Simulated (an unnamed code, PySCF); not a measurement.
# How long does CCSD(T) take for C5H6S2?

C5H6S2 (SMILES Cc1ccc(S)s1) has 13 atoms, and is taken here as neutral and with spin multiplicity 1. A run at the CCSD(T)/def2-SVP level (136 basis functions) took 20 s in the unnamed code, on 4 threads of an Arm Neoverse V1.

Neighbour distances: C–S 1.73 to 1.76 Å, C–C 1.37 to 1.49 Å, S–H 1.35 Å, C–H 1.09 to 1.10 Å. Single points, run with the unnamed code. Each one ran with 4 threads of an Arm Neoverse V1.
- MP2 (def2-TZVPP, 323 functions; 15 frozen orbitals): 9.3 s; energy −989.13156 hartree, correlation energy −1.16158 hartree
- CCSD(T) (def2-SVP, 136 functions; 15 frozen orbitals): 20 s; energy −988.50720 hartree, correlation energy −1.02839 hartree

No cost ratio is given, since the runs differ in settings.

Another geometry was used too. Neighbour distances: C–S 1.69 to 1.78 Å, C–C 1.35 to 1.50 Å, S–H 1.35 Å, C–H 1.06 to 1.12 Å. The geometry need not be a minimum. NMR calculation, run with PySCF 2.14.0 (with in-house routines). Settings: pcSseg-1 (163 functions); density fitting; PBE0. Result: mean C shielding 74.5 ppm, mean H shielding 27.52 ppm, HOMO–LUMO gap 5.49 eV.

Another geometry was used too. Neighbour distances: C–S 1.74 to 1.76 Å, C–C 1.36 to 1.49 Å, S–H 1.33 Å, C–H 1.07 to 1.09 Å. Single point, run with the unnamed code. Settings: def2-SVP (136 functions); no search from other starts. r²SCAN-D4 took 2.0 s on 4 threads of an Arm Neoverse V1. Result: energy −989.95837 hartree.

The CCSD(T)/def2-SVP run was launched with `dft run input.yaml --threads 4 --pin off --max-ram 7830MiB --events-out events.jsonl --progress --plain --runs-dir runs`.

Times are wall-clock times, each measured once on a shared host, where other jobs can slow it. The times of the unnamed code are those of a development build of December 2026. Unless noted, its times include a search for a lower state from other starts. The results hold for the settings shown, and need not be converged.
